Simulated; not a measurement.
# C3H12Si3 at 3 levels of theory: results, times and hardware

C3H12Si3 (SMILES [SiH3][SiH]1CC[SiH2]C1) has 18 atoms, and is taken here as neutral and with spin multiplicity 1. A run at the CCSD(T)/def2-SVP level (156 basis functions) took 39 s, on 2 threads of an Intel Xeon at 2.7 GHz. Every run below took under a minute.

Neighbour distances include: Si–Si 2.35 Å, Si–C 1.91 to 1.92 Å, C–C 1.55 Å, Si–H 1.51 Å. Single points, run with an electronic-structure code. Each run used 2 threads of an Intel Xeon at 2.7 GHz.

| Method | Basis | Energy (hartree) | Correlation energy (hartree) | Wall time | Notes |
| --- | --- | --- | --- | --- | --- |
| MP2 | def2-TZVPP (387 functions) | −988.37058 | −0.89580 | 25 s | 18 frozen orbitals |
| CCSD(T) | def2-SVP (156 functions) | −987.88306 | −0.84356 | 39 s | 18 frozen orbitals |

No cost ratio is given, since the runs differ in settings.

Another geometry was used too. Neighbour distances include: Si–Si 2.31 Å, Si–C 1.90 to 1.92 Å, C–C 1.53 Å, Si–H 1.47 to 1.48 Å. Single point, computed with an electronic-structure code. Settings: def2-SVP (156 functions); no search from other starts. r²SCAN-D4 took 3.3 s on 2 threads of an Intel Xeon at 2.7 GHz. Result: energy −989.51410 hartree.

The CCSD(T)/def2-SVP run was launched with `dft run input.yaml --threads 2 --pin off --max-ram 5220MiB --events-out events.jsonl --progress --plain --runs-dir runs`.

Times are wall-clock times, each measured once on a host shared with other jobs, which makes it rough. The times of the program are those of a development build of December 2026. Unless noted, its times include a search for a lower state from other starts. The results hold for the settings shown, and need not be converged.
